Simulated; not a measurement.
# How long does r²SCAN take for CH2F2GeSi?

CH2F2GeSi (SMILES F[Si]1=[Ge]([F])[CH2]1) has 7 atoms, and is taken here as neutral and with spin multiplicity 3, which need not be its ground state. A run at the r²SCAN-D4/def2-SVP level (102 basis functions) finished in 11 s, on 2 threads of an AMD EPYC (Zen 3). Every run below took under a minute.

Neighbour distances include: Ge–Si 2.59 Å, Ge–F 1.84 Å, Ge–C 2.13 Å, Si–F 1.64 Å. Single points, run with an electronic-structure code. Settings: unrestricted. Each run used 2 threads of an AMD EPYC (Zen 3).

| Method | Basis | Energy (hartree) | Wall time | Notes |
| --- | --- | --- | --- | --- |
| r²SCAN-D4 | def2-SVP (102 functions) | −2604.80959 | 11 s | no search from other starts |
| HF | STO-3G (44 functions) | −2571.88976 | 5.7 s |  |

No cost ratio is given, since the runs differ in settings.

The r²SCAN-D4/def2-SVP run was launched with `dft run input.yaml --threads 2 --pin off --max-ram 4350MiB --events-out events.jsonl --progress --plain --runs-dir runs`.

Times are wall-clock times, each measured once on a shared host, where other jobs can slow it. The program was a development build of December 2026, and later builds may differ in speed. Unless noted, its times include a search for a lower state from other starts. The results hold for the settings shown, and need not be converged.
